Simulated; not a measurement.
# The cost of calculations on C4H5BFN

C4H5BFN (SMILES Bc1cc[nH]c1F) has 12 atoms, and is taken here as neutral and with spin multiplicity 1. A run at the CCSD(T)/def2-SVP level (123 basis functions) needed 43 s, on 2 threads of an Intel Xeon at 2.5 GHz (Skylake/Cascade Lake). Every run below took under a minute.

Neighbour distances include: C–F 1.32 Å, C–N 1.35 to 1.40 Å, C–C 1.37 to 1.45 Å, B–C 1.52 Å. Single points, run with an electronic-structure code. Hardware for each run: 2 threads of an Intel Xeon at 2.5 GHz (Skylake/Cascade Lake).
- MP2 (def2-TZVPP, 287 functions; 7 frozen orbitals): 25 s; energy −334.22958 hartree, correlation energy −1.17515 hartree
- CCSD(T) (def2-SVP, 123 functions; 7 frozen orbitals): 43 s; energy −333.69467 hartree, correlation energy −1.02140 hartree

No cost ratio is given, since the runs differ in settings.

Another geometry was used too. Neighbour distances include: C–F 1.33 Å, C–N 1.35 to 1.37 Å, C–C 1.36 to 1.43 Å, B–C 1.52 Å. Single point, computed with an electronic-structure code. Settings: def2-SVP (123 functions); no search from other starts. r²SCAN-D4 took 7.2 s on 2 threads of an Intel Xeon at 2.5 GHz (Skylake/Cascade Lake). Result: energy −334.41936 hartree, HOMO–LUMO gap 3.86 eV.

The CCSD(T)/def2-SVP run was launched with `dft run input.yaml --threads 2 --pin off --max-ram 5220MiB --events-out events.jsonl --progress --plain --runs-dir runs`.

Each time is the wall time of a single run on a host shared with other jobs, which makes it rough. The times of the program are those of a development build of December 2026. Unless noted, its times include a search for a lower state from other starts. Results belong to these settings; their convergence is not shown here.
